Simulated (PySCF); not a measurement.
The cost of calculations on C5H7NSSi

C5H7NSSi (SMILES C=Cc1cc([SiH3])sn1) has 15 atoms, and is taken here as neutral and with spin multiplicity 1. An NMR calculation at the PBE0/pcSseg-1 level (185 basis functions) needed 25 s in PySCF, on 1 thread of an Arm Neoverse V1.

Neighbour distances include: N–S 1.62 Å, C–S 1.73 Å, Si–C 1.88 Å, C–N 1.32 Å. NMR calculations, computed with PySCF 2.14.0 (with in-house routines). Settings: pcSseg-1 (185 functions); density fitting. Hardware for each run: 1 thread of an Arm Neoverse V1.

Method  Mean C shielding (ppm)  Mean H shielding (ppm)  HOMO–LUMO gap (eV)  Wall time  Notes
B97-D   40.7                    25.95                   3.74                20 s       continuum solvent, tetrahydrofuran
PBE0    38.4                    25.60                   5.52                25 s       continuum solvent, acetonitrile

No ratio is drawn from the two times, since the runs differ in settings.

Each time is the wall time of a single run on a shared host, where other jobs can slow it. Results belong to these settings; their convergence is not shown here.
